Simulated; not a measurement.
# The cost of calculations on Si3NH8Cl

Si3NH8Cl (SMILES N[Si]([SiH3])([SiH3])Cl) has 13 atoms, and is taken here as neutral and with spin multiplicity 1. A run at the CCSD(T)/def2-SVP level (126 basis functions) finished in 8.1 s, on 2 threads of an Intel Xeon 6975P-C (Granite Rapids).

Neighbour distances include: Si–Cl 2.12 Å, Si–Si 2.34 Å, Si–N 1.73 Å, Si–H 1.49 to 1.50 Å. Single points, run with an electronic-structure code. Hardware for each run: 2 threads of an Intel Xeon 6975P-C (Granite Rapids).
- MP2 (def2-TZVPP, 311 functions; 21 frozen orbitals): 8.4 s; energy −1386.33414 hartree, correlation energy −0.77922 hartree
- CCSD(T) (def2-SVP, 126 functions; 21 frozen orbitals): 8.1 s; energy −1385.71410 hartree, correlation energy −0.69813 hartree

No cost ratio is given, since the runs differ in settings.

Neighbour distances at the start include: Si–Cl 2.13 Å, Si–Si 2.22 Å, Si–N 1.82 Å, Si–H 1.46 Å. Geometry optimisation, run with an electronic-structure code. Settings: STO-3G (49 functions). B3LYP-D4 took 2.4 min on 1 thread of an Arm Neoverse V1. Result: energy −1372.55521 hartree, dipole 2.36 D.

Another geometry was used too. Neighbour distances include: Si–Cl 2.07 Å, Si–Si 2.33 to 2.34 Å, Si–N 1.73 Å, Si–H 1.46 to 1.47 Å. Single point, run with an electronic-structure code. Settings: def2-SVP (126 functions); no search from other starts. r²SCAN-D4 took 2.1 s on 2 threads of an Intel Xeon 6975P-C (Granite Rapids). Result: energy −1387.70186 hartree, HOMO–LUMO gap 4.74 eV.

The CCSD(T)/def2-SVP run was launched with `dft run input.yaml --threads 2 --pin off --max-ram 5220MiB --events-out events.jsonl --progress --plain --runs-dir runs`.

Each time is the wall time of a single run on a shared host, where other jobs can slow it. The program was a development build of December 2026, and later builds may differ in speed. Unless noted, its times include a search for a lower state from other starts. Results belong to these settings; their convergence is not shown here.
